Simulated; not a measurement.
# Timings for C4H6FN2: r²SCAN, CCSD(T) and more

C4H6FN2 (SMILES Cc1[nH]cc(F)[nH+]1) has 13 atoms, and is taken here with a charge of +1 and with spin multiplicity 1. A run at the CCSD(T)/def2-SVP level (128 basis functions) finished in 28 s, on 2 threads of an Intel Xeon at 2.7 GHz. Every run below took under a minute.

Neighbour distances include: C–F 1.29 Å, C–N 1.33 to 1.38 Å, C–C 1.36 to 1.48 Å, N–H 1.02 Å. Single points, run with an electronic-structure code. Hardware for each run: 2 threads of an Intel Xeon at 2.7 GHz.

| Method | Basis | Energy (hartree) | Correlation energy (hartree) | Wall time | Notes |
| --- | --- | --- | --- | --- | --- |
| MP2 | def2-TZVPP (301 functions) | −364.50349 | −1.27634 | 10 s | 7 frozen orbitals |
| CCSD(T) | def2-SVP (128 functions) | −363.91511 | −1.10735 | 28 s | 7 frozen orbitals |

No cost ratio is given, since the runs differ in settings.

Another geometry was used too. Neighbour distances include: C–F 1.30 Å, C–N 1.33 to 1.37 Å, C–C 1.36 to 1.47 Å, N–H 1.01 Å. Single point, run with an electronic-structure code. Settings: def2-SVP (128 functions); no search from other starts. r²SCAN-D4 took 3.0 s on 2 threads of an Intel Xeon at 2.7 GHz. Result: energy −364.68494 hartree.

The CCSD(T)/def2-SVP run was launched with `dft run input.yaml --threads 2 --pin off --max-ram 4350MiB --events-out events.jsonl --progress --plain --runs-dir runs`.

Times are wall-clock times, each measured once on a host shared with other jobs, which makes it rough. The program was a development build of December 2026, and later builds may differ in speed. Unless noted, its times include a search for a lower state from other starts. The results hold for the settings shown, and need not be converged.
